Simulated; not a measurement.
# What PBE and PBE0 cost for C4H11BO

C4H11BO has 17 atoms, and is taken here as neutral and with spin multiplicity 3, which need not be its ground state. A run at the PBE0-D4/def2-TZVP level (252 basis functions) needed 9.5 s, on 4 threads of an Arm Neoverse V2. Every run below took under a minute.

Neighbour distances include: C–O 1.42 Å, B–O 1.36 Å, C–C 1.52 Å, B–C 1.57 to 1.59 Å. Single points, run with an electronic-structure code. Settings: def2-TZVP (252 functions); unrestricted; no search from other starts. Each one ran with 4 threads of an Arm Neoverse V2.

| Method | Energy (hartree) | Wall time | Notes |
| --- | --- | --- | --- |
| PBE-D4 | −258.71792 | 6.5 s | started from an earlier run |
| r²SCAN-D4 | −258.90289 | 11 s | started from an earlier run |
| PBE0-D4 | −258.74075 | 9.5 s |  |

No ratio to PBE-D4 is drawn for r²SCAN-D4 or PBE0-D4, because of different settings or a start from an earlier run.

The PBE0-D4 run was launched with `dft run in.yaml --threads 4 --pin off --events-out ev --progress --plain --max-ram 4787MiB`.

Each time is the wall time of a single run on a host shared with other jobs, which makes it rough. The program was a development build of December 2026, and later builds may differ in speed. The results hold for the settings shown, and need not be converged.
